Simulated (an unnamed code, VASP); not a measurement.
# Timings for CuN: PBE and r²SCAN

The system is a crystal of composition CuN. A relaxation of cell and atoms at the r²SCAN level (2 atoms, 9×9×9 k mesh) needed 3.6 min in VASP, with 1 MPI rank on an Intel Xeon 6975P-C (Granite Rapids).

Starting cell: 2 atoms, space group F-43m, edges of 3.075 Å, angles of 60°, 10.28 Å³ per atom. Relaxation of cell and atoms, computed with VASP 6.6.1. Further output: populations. Settings: plane waves to 660 eV with PAW (Cu, N); a 9×9×9 k mesh; spin-polarised. r²SCAN took 3.6 min with 1 MPI rank on an Intel Xeon 6975P-C (Granite Rapids). Result: relaxed volume 10.62 Å³/atom, no gap.

The time of r²SCAN includes a first relaxation with PBE, which took 43 s.

Another cell: 2 atoms, space group F-43m, edges of 3.010 Å, angles of 60°, 9.64 Å³ per atom. Single point with forces and stress, computed with the unnamed code. Settings: plane waves to 420 eV with PAW; a 7×7×7 k mesh; spin-polarised; PBE+U (U = 5.96 eV on Cu). Result: no gap, pressure 33.0 GPa.

Each step of the r²SCAN run was launched with `mpirun -np 1 vasp_std > vasp.out`.

Each time is the wall time of a single run on a shared host, where other jobs can slow it. The results hold for the settings shown, and need not be converged.
